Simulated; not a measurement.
# Si3O: results and run times by method

Si3O (SMILES O=[Si]=[Si]=[Si]) has 4 atoms, and is taken here as neutral and with spin multiplicity 3, which need not be its ground state. A run at the r²SCAN-D4/def2-SVP level (68 basis functions) took 14 s, on 1 thread of an AMD EPYC (Zen 3). Every run below took under a minute.

Neighbour distances: Si–Si 2.18 to 2.20 Å, Si–O 1.53 Å. Single points, computed with an electronic-structure code. Settings: unrestricted. Each run used 1 thread of an AMD EPYC (Zen 3).

| Method | Basis | Energy (hartree) | Wall time | Notes |
| --- | --- | --- | --- | --- |
| r²SCAN-D4 | def2-SVP (68 functions) | −943.10613 | 14 s | no search from other starts |
| HF | STO-3G (32 functions) | −930.36726 | 20 s |  |

No cost ratio is given, since the runs differ in settings. ⟨S²⟩ of the unrestricted determinant reaches 3.23, against 2.00 for a pure spin state. A busy host probably lengthened the run of HF/STO-3G.

The r²SCAN-D4/def2-SVP run was launched with `dft run input.yaml --threads 1 --pin off --max-ram 2610MiB --events-out events.jsonl --progress --plain --runs-dir runs`.

Times are wall-clock times, each measured once on a shared host, where other jobs can slow it. The times of the program are those of a development build of December 2026. Unless noted, its times include a search for a lower state from other starts. The results hold for the settings shown, and need not be converged.
